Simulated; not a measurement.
# CH2Cl2O at 11 levels of theory: results, times and hardware

CH2Cl2O (SMILES OC(Cl)Cl) has 6 atoms, and is taken here as neutral and with spin multiplicity 1. A run at the CCSD(T)/def2-TZVPP level (174 basis functions) took 34 s, on 2 threads of an Arm Neoverse V2. Every run below took under a minute.

Neighbour distances: C–Cl 1.79 Å, C–O 1.35 Å, O–H 0.97 Å, C–H 1.09 Å. Single points, run with an electronic-structure code. Hardware for each run: 2 threads of an Arm Neoverse V2.

| Method | Basis | Energy (hartree) | Correlation energy (hartree) | HOMO–LUMO gap (eV) | Dipole (D) | Wall time | Notes |
| --- | --- | --- | --- | --- | --- | --- | --- |
| BLYP-D4 | def2-TZVPP (174 functions) | −1034.98346 | – | 5.79 | – | 1.6 s |  |
| revPBE-D4 | def2-TZVPP (174 functions) | −1034.82134 | – | 5.88 | – | 1.6 s |  |
| B97M-V | def2-TZVPP (174 functions) | −1034.74281 | – | 6.61 | – | 6.5 s |  |
| r²SCAN-D4 | def2-TZVPP (174 functions) | −1034.88878 | – | 6.42 | 0.91 | 3.8 s | also forces |
| CAM-B3LYP-D4 | def2-TZVPP (174 functions) | −1034.99260 | – | 10.99 | – | 2.5 s |  |
| HSE06-D4 | def2-TZVPP (174 functions) | −1034.56337 | – | 7.64 | – | 2.4 s |  |
| PBE0-D4 | def2-TZVPP (174 functions) | −1034.58432 | – | 8.44 | – | 2.3 s |  |
| B2PLYP | def2-TZVPP (174 functions) | −1034.66309 | – | – | – | 3.4 s | 12 frozen orbitals |
| MP2 | def2-QZVPP (314 functions) | −1033.84765 | −0.85951 | – | – | 9.5 s | 12 frozen orbitals |
| RPA@PBE | def2-TZVPP (174 functions) | −1034.16288 | −1.25447 | – | – | 3.1 s | 12 frozen orbitals |
| CCSD(T) | def2-TZVPP (174 functions) | −1033.81746 | −0.86008 | – | – | 34 s | 12 frozen orbitals |

With matching settings and hardware, B2PLYP/def2-TZVPP took about 2.1 times as long as BLYP-D4/def2-TZVPP, RPA@PBE/def2-TZVPP about 1.9 times and CCSD(T)/def2-TZVPP about 21 times. No ratio to BLYP-D4/def2-TZVPP is drawn for r²SCAN-D4/def2-TZVPP or MP2/def2-QZVPP, since the runs differ in settings.

The CCSD(T)/def2-TZVPP run was launched with `dft run in.yaml --threads 2 --pin off --events-out ev --progress --plain --max-ram 4352MiB`.

Each time is the wall time of a single run on a shared host, where other jobs can slow it. The times of the program are those of a development build of December 2026. Unless noted, its times include a search for a lower state from other starts. Results belong to these settings; their convergence is not shown here.
